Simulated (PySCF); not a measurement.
# The cost of calculations on C4H7O

C4H7O (SMILES CC(C)[C-]=O) has 12 atoms, and is taken here with a charge of −1 and with spin multiplicity 1. A run at the ωB97X-D3(BJ)/ma-def2-TZVP level (217 basis functions) needed 10 s in PySCF, on 1 thread of an Arm Neoverse V1.

Neighbour distances: C–O 1.23 Å, C–C 1.52 to 1.59 Å, C–H 1.10 to 1.11 Å. Single points, computed with PySCF 2.14.0 (with in-house routines). Settings: density fitting. Each run used 1 thread of an Arm Neoverse V1.
- BP86 (def2-TZVP, 197 functions): 21 s; energy −231.90449 hartree, HOMO–LUMO gap 1.94 eV
- TPSSh-D3(BJ) (pcseg-1, 105 functions): 7.9 s; energy −231.78247 hartree, HOMO–LUMO gap 2.93 eV
- ωB97X-D3(BJ) (ma-def2-TZVP, 217 functions): 10 s; energy −232.00709 hartree, HOMO–LUMO gap 5.04 eV

No ratio to BP86/def2-TZVP is drawn for TPSSh-D3(BJ)/pcseg-1 or ωB97X-D3(BJ)/ma-def2-TZVP, since the runs differ in settings. The highest filled level lies above zero in at least one run, where the extra charge is then held only by the finite basis.

Times are wall-clock times, each measured once on a host shared with other jobs, which makes it rough. The results hold for the settings shown, and need not be converged.
